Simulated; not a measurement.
# How long does CCSD(T) take for C4Si4?

C4Si4 has 8 atoms, and is taken here with a charge of −1 and with spin multiplicity 2. A run at the CCSD(T)/def2-SVPD level (176 basis functions) finished in 53 s, on 4 threads of an AMD EPYC 9R45 (Zen 5), building on an earlier run. Every run below took under five minutes.

Neighbour distances: Si–Si 2.46 to 2.65 Å, Si–C 1.78 to 2.11 Å, C–C 1.28 to 1.43 Å. Single points, run with an electronic-structure code. Settings: unrestricted; no search from other starts; started from an earlier run. Each one ran with 4 threads of an AMD EPYC 9R45 (Zen 5).

| Method | Basis | Energy (hartree) | Correlation energy (hartree) | Wall time | Notes |
| --- | --- | --- | --- | --- | --- |
| PBE-D4 | def2-TZVPD (320 functions) | −1309.59564 | – | 4.2 s | also forces |
| r²SCAN-D4 | def2-TZVPD (320 functions) | −1310.14439 | – | 16 s |  |
| HSE06-D4 | def2-TZVPD (320 functions) | −1309.63889 | – | 9.0 s |  |
| PBE0-D4 | def2-TZVPD (320 functions) | −1309.67035 | – | 29 s |  |
| r²SCAN0-D4 | def2-TZVPD (320 functions) | −1310.08715 | – | 71 s |  |
| MP2 | def2-TZVPD (320 functions) | −1308.02710 | −0.98295 | 16 s | 24 frozen orbitals |
| CCSD(T) | def2-SVPD (176 functions) | −1307.47133 | −0.98870 | 53 s | 24 frozen orbitals |

No ratio to PBE-D4/def2-TZVPD is drawn for the higher levels, since the runs differ in settings. ⟨S²⟩ of the unrestricted determinant reaches 2.34, against 0.75 for a pure spin state. The T1 diagnostic reaches 0.078, so coupled cluster is less dependable here than usual.

The CCSD(T)/def2-SVPD run was launched with `dft run in.yaml --threads 4 --pin off --events-out ev --progress --plain --max-ram 4787MiB`.

Times are wall-clock times, each measured once on a shared host, where other jobs can slow it. The times of the program are those of a development build of December 2026. Results belong to these settings; their convergence is not shown here.
